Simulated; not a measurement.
# The cost of calculations on BeSi11O23

The system is a supercell of composition BeSi11O23. A run at the HSE06 level (35 atoms, 1×1×1 shifted k mesh) took 11 s, on 8 threads of an Intel Xeon Platinum 8488C (Sapphire Rapids).

Cell: 35 atoms, edges of 7.454, 7.454 and 10.042 Å, angles of 70.3°, 70.3° and 71.4°, 13.75 Å³ per atom. Single points with forces, computed with an electronic-structure code. Settings: no spin polarisation. Each run used 8 threads of an Intel Xeon Platinum 8488C (Sapphire Rapids).

| Method | Basis | k mesh | Gap (eV) | Largest force (eV/Å) | Wall time |
| --- | --- | --- | --- | --- | --- |
| LDA | PAW (an earlier set), 420 eV | 1×1×1 shifted | 5.10 | 0.682 | 1.3 s |
| PBE | PAW (an earlier set), 420 eV | 2×2×2 shifted | 5.27 | 0.021 | 3.0 s |
| r²SCAN | PAW (an earlier set), 500 eV | 1×1×1 shifted | 5.92 | 0.621 | 2.7 s |
| HSE06 | PAW (an earlier set), 420 eV | 1×1×1 shifted | 7.09 | 0.820 | 11 s |

At the same numerical settings on the same kind of machine, HSE06 took about 8.8 times as long as LDA. No ratio to LDA is drawn for r²SCAN, since the runs differ in settings. From LDA to HSE06 the gap goes from 5.10 to 7.09 eV.

The HSE06 run was launched with `dft run input.yaml --threads 8 --pin off --max-ram 19783MiB --backend cpu --events-out ev --progress --plain --runs-dir out`.

Times are wall-clock times, each measured once on a host shared with other jobs, which makes it rough. The times of the program are those of a development build of December 2026. Gaps lie between the cell's highest filled and lowest empty level on the k mesh. The 1×1×1 mesh is coarse, and a denser one would cost more. Results belong to these settings; their convergence is not shown here.
